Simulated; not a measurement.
# Timings for C2SeTe: r²SCAN, CCSD(T) and more

C2SeTe has 4 atoms, and is taken here as neutral and with spin multiplicity 1. A run at the CCSD(T)/def2-TZVPP level (160 basis functions) needed 98 s, on 2 threads of an Arm Neoverse V1. Every run below took under five minutes.

Neighbour distances: Te–Se 2.54 Å, C–Te 2.25 to 2.39 Å, C–Se 1.84 Å, C–C 1.27 Å. Single points, computed with an electronic-structure code. Hardware for each run: 2 threads of an Arm Neoverse V1.

| Method | Basis | Energy (hartree) | Wall time | Notes |
| --- | --- | --- | --- | --- |
| r²SCAN-D4 | def2-SVP (86 functions) | −2745.32732 | 1.5 s | no search from other starts; core potential |
| HF | STO-3G (55 functions) | −8995.31988 | 0.50 s |  |

No ratio is drawn from the two times, since the runs differ in settings.

Another geometry was used too. Neighbour distances: Te–Se 2.70 Å, C–Te 2.27 Å, C–Se 1.85 Å, C–C 1.29 Å. Single point, computed with an electronic-structure code. Settings: def2-TZVPP (160 functions); core potential. CCSD(T) (15 frozen orbitals) took 98 s on 2 threads of an Arm Neoverse V1. Result: energy −2743.49478 hartree, correlation energy −1.03893 hartree.

The CCSD(T)/def2-TZVPP run was launched with `dft run input.yaml --threads 2 --pin off --max-ram 4350MiB --events-out events.jsonl --progress --plain --runs-dir runs`.

Each time is the wall time of a single run on a host shared with other jobs, which makes it rough. The times of the program are those of a development build of December 2026. Unless noted, its times include a search for a lower state from other starts. The results hold for the settings shown, and need not be converged.
